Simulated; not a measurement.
How long does r²SCAN take for MgTl?

The system is a crystal of composition MgTl. A run at the r²SCAN level (2 atoms, 18×18×10 k mesh) needed 35 s, on 1 thread of an Intel Xeon Platinum 8259CL (Cascade Lake). Every run below took under five minutes.

Cell: 2 atoms, space group P-6m2, edges of 3.503, 3.503 and 4.880 Å, angles of 90°, 90° and 120°, 25.93 Å³ per atom. Single points with forces and stress, run with an electronic-structure code. Settings: an 18×18×10 k mesh; no spin polarisation. Each one ran with 1 thread of an Intel Xeon Platinum 8259CL (Cascade Lake).

Method  Basis        Gap (eV)  Pressure (GPa)  Wall time  Notes
PBE     PAW, 420 eV  none      0.0             69 s       also bands on a path, DOS, Bader charges, populations and fields on a grid
r²SCAN  PAW, 500 eV  none      −1.6            35 s

No ratio is drawn from the two times, since the runs differ in settings.

The r²SCAN run was launched with:
    dft run input.yaml --threads 1 --pin off --max-ram 2560MiB --backend cpu --events-out ev --progress --plain --runs-dir out

Times are wall-clock times, each measured once on a host shared with other jobs, which makes it rough. The program was a development build of December 2026, and later builds may differ in speed. The results hold for the settings shown, and need not be converged.
